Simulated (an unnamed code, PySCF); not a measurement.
# CH5BFInS at 14 levels of theory: results, times and hardware

CH5BFInS has 10 atoms, and is taken here as neutral and with spin multiplicity 1. A run at the CCSD(T)/def2-TZVPP level (255 basis functions) finished in 5.2 min in the unnamed code, on 4 threads of an Arm Neoverse V1.

Neighbour distances include: In–S 2.96 Å, In–C 2.26 Å, In–B 2.66 Å, B–S 1.87 Å. Single points, computed with the unnamed code. Settings: core potential. Each one ran with 4 threads of an Arm Neoverse V1.

| Method | Basis | Energy (hartree) | Correlation energy (hartree) | HOMO–LUMO gap (eV) | Dipole (D) | Wall time | Notes |
| --- | --- | --- | --- | --- | --- | --- | --- |
| LDA | def2-TZVPP (255 functions) | −751.30013 | – | 4.27 | – | 1.7 s |  |
| revPBE-D4 | def2-TZVPP (255 functions) | −754.23491 | – | 4.39 | – | 2.9 s |  |
| B97M-V | def2-TZVPP (255 functions) | −754.17612 | – | 4.71 | – | 13 s |  |
| r²SCAN-D4 | def2-TZVPP (255 functions) | −754.25610 | – | 4.84 | 0.40 | 7.0 s | also forces |
| HF | def2-TZVPP (255 functions) | −751.79419 | – | – | – | 1.9 s |  |
| BHLYP-D4 | def2-TZVPP (255 functions) | −754.14370 | – | 7.77 | – | 4.8 s |  |
| HSE06-D4 | def2-TZVPP (255 functions) | −753.95991 | – | 5.40 | – | 4.8 s |  |
| PBE0-D4 | def2-TZVPP (255 functions) | −753.97763 | – | 6.15 | – | 4.4 s |  |
| B2PLYP | def2-TZVPP (255 functions) | −753.82891 | – | – | – | 8.0 s | 12 frozen orbitals |
| MP2 | def2-QZVPP (473 functions) | −753.05830 | −1.24435 | – | – | 27 s | 12 frozen orbitals |
| RPA@PBE | def2-TZVPP (255 functions) | −753.29696 | −1.57327 | – | – | 8.0 s | 12 frozen orbitals |
| CCSD(T) | def2-TZVPP (255 functions) | −752.86452 | −1.07032 | – | – | 5.2 min | 12 frozen orbitals |

With matching settings and hardware, B2PLYP/def2-TZVPP took about 4.7 times as long as LDA/def2-TZVPP, RPA@PBE/def2-TZVPP about 4.7 times and CCSD(T)/def2-TZVPP about 180 times. No ratio to LDA/def2-TZVPP is drawn for r²SCAN-D4/def2-TZVPP or MP2/def2-QZVPP, since the runs differ in settings.

Another geometry was used too. Neighbour distances include: In–S 2.83 Å, In–C 2.31 Å, In–B 2.54 Å, B–S 1.86 Å. Single points, computed with PySCF 2.14.0. Each one ran with 1 thread of an Intel Xeon at 2.7 GHz.

| Method | Basis | Energy (hartree) | Correlation energy (hartree) | HOMO–LUMO gap (eV) | Dipole (D) | Notes |
| --- | --- | --- | --- | --- | --- | --- |
| BLYP | 3-21G (81 functions) | −6278.34790 | – | 4.46 | 0.62 | also forces |
| HF | def2-SVP (111 functions) | −751.44639 | – | 11.49 | 0.46 | core potential; also forces |
| ωB97X | def2-SVPD (162 functions) | −753.95653 | – | 10.31 | 0.42 | core potential; also forces |
| B2PLYP | def2-SVP (111 functions) | −753.36988 | – | – | – | 12 frozen orbitals; core potential |
| MP2 | def2-SVPD (162 functions) | −752.13526 | −0.67819 | – | – | 12 frozen orbitals; core potential; also forces |

The CCSD(T)/def2-TZVPP run was launched with `dft run in.yaml --threads 4 --pin off --events-out ev --progress --plain --max-ram 10444MiB`.

Each time is the wall time of a single run on a host shared with other jobs, which makes it rough. The times of the unnamed code are those of a development build of December 2026. Unless noted, its times include a search for a lower state from other starts. Results belong to these settings; their convergence is not shown here.
